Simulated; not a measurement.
# YIn3O6: results and run times by method

The system is a periodic cell of composition YIn3O6. A run at the HSE06 level (80 atoms, 1×1×1 shifted k mesh) needed 42 s, on one NVIDIA H100 GPU and 4 threads of an AMD EPYC 7R13 (Zen 3). Every run below took under a minute.

Cell: 80 atoms, space group P1, edges of 10.264 Å, angles of 90°, 13.51 Å³ per atom. Single point with forces, populations and analysis of states, computed with an electronic-structure code. Settings: plane waves to 420 eV with PAW; a 1×1×1 shifted k mesh; no spin polarisation; symmetry off. HSE06 took 42 s on one NVIDIA H100 GPU and 4 threads of an AMD EPYC 7R13 (Zen 3). Result: gap 3.97 eV, largest force 0.202 eV/Å.

Starting cell: 80 atoms, space group P1, edges of 10.257 Å, angles of 90°, 13.49 Å³ per atom. Relaxation of the atoms and part of the cell, run with an electronic-structure code. Further output: populations. Settings: plane waves to 420 eV with PAW; a 1×1×1 shifted k mesh; no spin polarisation; symmetry off. PBEsol took 8.1 s on one NVIDIA H100 GPU and 4 threads of an AMD EPYC 7R13 (Zen 3). Result: relaxed volume 13.51 Å³/atom, gap 2.46 eV.

The HSE06 run was launched with `dft run in.yaml --threads 4 --pin off --max-ram 38950MiB --runs-dir r --events-out ev --progress --plain --backend cuda --devices 0, --max-vram 37GiB`.

Each time is the wall time of a single run on a shared host, where other jobs can slow it. Other jobs may have used the GPU too. The times of the program are those of a development build of December 2026. Gaps are read on the k mesh, which can miss the band edges. Results belong to these settings; their convergence is not shown here.
